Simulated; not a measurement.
C3HClFNS at 3 levels of theory: results, times and hardware

C3HClFNS (SMILES Fc1ncsc1Cl) has 8 atoms, and is taken here as neutral and with spin multiplicity 1. A run at the CCSD(T)/def2-SVP level (111 basis functions) finished in 16 s, on 2 threads of an Arm Neoverse V1. Every run below took under a minute.

Neighbour distances include: C–Cl 1.71 Å, C–S 1.74 Å, C–F 1.32 Å, C–N 1.30 to 1.35 Å. Single points, run with an electronic-structure code. Hardware for each run: 2 threads of an Arm Neoverse V1.

Method   Basis                       Energy (hartree)  Correlation energy (hartree)  Wall time  Notes
MP2      def2-TZVPP (253 functions)  −1126.46272       −1.26869                      9.3 s      15 frozen orbitals
CCSD(T)  def2-SVP (111 functions)    −1125.63500       −1.06184                      16 s       15 frozen orbitals

No cost ratio is given, since the runs differ in settings.

Another geometry was used too. Neighbour distances include: C–Cl 1.70 Å, C–S 1.73 Å, C–F 1.33 Å, C–N 1.28 to 1.34 Å. Single point, run with an electronic-structure code. Settings: def2-SVP (111 functions); no search from other starts. r²SCAN-D4 took 2.5 s on 2 threads of an Arm Neoverse V1. Result: energy −1127.22116 hartree, HOMO–LUMO gap 4.24 eV.

The CCSD(T)/def2-SVP run was launched with:
    dft run input.yaml --threads 2 --pin off --max-ram 5220MiB --events-out events.jsonl --progress --plain --runs-dir runs

Each time is the wall time of a single run on a host shared with other jobs, which makes it rough. The program was a development build of December 2026, and later builds may differ in speed. Unless noted, its times include a search for a lower state from other starts. Results belong to these settings; their convergence is not shown here.
